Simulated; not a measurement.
# Timings for RbSnI3: PBE and r²SCAN

The system is a crystal of composition RbSnI3. A relaxation of cell and atoms at the r²SCAN level (20 atoms, 4×6×2 k mesh) finished in 6.3 min, on 6 threads of an Intel Xeon 6975P-C (Granite Rapids).

Starting cell: 20 atoms, space group Pnma, edges of 10.184, 4.747 and 17.309 Å, angles of 90°, 41.84 Å³ per atom. Relaxation of cell and atoms, run with an electronic-structure code. Settings: plane waves to 500 eV with PAW (an earlier set); a 4×6×2 k mesh; no spin polarisation. r²SCAN took 6.3 min on 6 threads of an Intel Xeon 6975P-C (Granite Rapids). Result: relaxed volume 43.15 Å³/atom, gap 2.29 eV.

Starting cell: 20 atoms, space group Pnma, edges of 10.407, 4.753 and 17.439 Å, angles of 90°, 43.13 Å³ per atom. Relaxation of cell and atoms, computed with an electronic-structure code. Settings: plane waves to 420 eV with PAW; a 4×6×2 k mesh; no spin polarisation. PBE took 37 min on 1 thread of an Arm Neoverse V1. Result: relaxed volume 44.84 Å³/atom, gap 2.02 eV.

The r²SCAN run was launched with `dft run input.yaml --threads 6 --pin off --max-ram 14336MiB --backend cpu --events-out ev --progress --plain --runs-dir out`.

Each time is the wall time of a single run on a shared host, where other jobs can slow it. The times of the program are those of a development build of December 2026. Gaps are read on the k mesh, which can miss the band edges. The results hold for the settings shown, and need not be converged.
